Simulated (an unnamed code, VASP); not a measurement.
# The cost of calculations on PtHg2Sb2

The system is a crystal of composition PtHg2Sb2. A relaxation of cell and atoms at the r²SCAN+rVV10 level (5 atoms, 6×6×6 k mesh) needed 3.7 min in the unnamed code, on 2 threads of an AMD EPYC (Zen 3).

Starting cell: 5 atoms, space group R-3m, edges of 8.083 Å, angles of 30.2°, 23.70 Å³ per atom. Relaxation of cell and atoms, computed with the unnamed code. Settings: plane waves to 500 eV with PAW; a 6×6×6 k mesh; no spin polarisation. r²SCAN+rVV10 took 3.7 min on 2 threads of an AMD EPYC (Zen 3). Result: relaxed volume 24.26 Å³/atom, no gap.

The cell is the same as at the start above. Single point with forces and stress, run with VASP 6.6.1. Settings: plane waves to 520 eV with PAW (Hg, Pt, Sb); a 6×6×6 k mesh; no spin polarisation; PBEsol. Result: no gap, pressure 0.4 GPa, largest force 0.053 eV/Å.

The r²SCAN+rVV10 run was launched with `dft run input.yaml --threads 2 --pin off --max-ram 2211MiB --backend cpu --events-out ev --progress --plain --runs-dir out`.

Each time is the wall time of a single run on a host shared with other jobs, which makes it rough. The times of the unnamed code are those of a development build of December 2026. The results hold for the settings shown, and need not be converged.
